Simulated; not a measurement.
Timings for WB63N64: PBE, HSE06 and more

The system is a supercell of composition WB63N64. A run at the HSE06 level (128 atoms, 1×1×1 shifted k mesh) needed 66 s, on one NVIDIA H100 GPU and 4 threads of an AMD EPYC 7R13 (Zen 3), building on an earlier run.

Cell: 128 atoms, edges of 9.953, 9.953 and 12.991 Å, angles of 90°, 90° and 120°, 8.71 Å³ per atom. Single points with forces, computed with an electronic-structure code. Settings: spin-polarised; total moment held. Each one ran with one NVIDIA H100 GPU and 4 threads of an AMD EPYC 7R13 (Zen 3).

Method  Basis                         k mesh         Gap (eV)  Largest force (eV/Å)  Net moment (μB)  Wall time  Notes
PBE     PAW (an earlier set), 420 eV  2×2×2 shifted  0.50      0.127                 1.00             30 s       started from an earlier run; also populations, field gradients and analysis of states
r²SCAN  PAW (an earlier set), 500 eV  1×1×1 shifted  0.90      0.259                 1.00             8.1 s
HSE06   PAW (an earlier set), 420 eV  1×1×1 shifted  1.66      0.466                 1.00             66 s       started from an earlier run; also populations, field gradients and analysis of states

No ratio to PBE is drawn for r²SCAN or HSE06, since the runs differ in settings.

Each time is the wall time of a single run on a host shared with other jobs, which makes it rough. Other jobs may have used the GPU too. The times of the program are those of a development build of December 2026. With spin, its times can include a search for a lower state. Gaps lie between the cell's highest filled and lowest empty level on the k mesh. The 1×1×1 mesh is coarse, and a denser one would cost more. Results belong to these settings; their convergence is not shown here.
